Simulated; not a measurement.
Timings for Zn47SnO48: PBE, HSE06 and more

The system is a supercell of composition Zn47SnO48 with a charge of +2 per cell. A run at the HSE06 level (96 atoms, 1×1×1 k mesh) needed 17 s, on one NVIDIA H100 GPU and 4 threads of an AMD EPYC 7R13 (Zen 3), building on an earlier run. Every run below took under a minute.

Cell: 96 atoms, edges of 11.362, 11.362 and 10.588 Å, angles of 90°, 90° and 120°, 12.33 Å³ per atom. Single points with forces, run with an electronic-structure code. Settings: no spin polarisation. Each run used one NVIDIA H100 GPU and 4 threads of an AMD EPYC 7R13 (Zen 3).

Method  Basis                         k mesh         Gap (eV)  Largest force (eV/Å)  Wall time  Notes
PBE     PAW (an earlier set), 420 eV  2×2×2 shifted  1.34      0.050                 12 s       started from an earlier run; also populations and analysis of states
r²SCAN  PAW (an earlier set), 500 eV  1×1×1          0.96      0.293                 2.9 s
HSE06   PAW (an earlier set), 420 eV  1×1×1          2.22      0.608                 17 s       started from an earlier run; also populations and analysis of states

No ratio to PBE is drawn for r²SCAN or HSE06, since the runs differ in settings.

Each time is the wall time of a single run on a shared host, where other jobs can slow it. Other jobs may have used the GPU too. The program was a development build of December 2026, and later builds may differ in speed. Gaps lie between the cell's highest filled and lowest empty level on the k mesh. The results hold for the settings shown, and need not be converged.
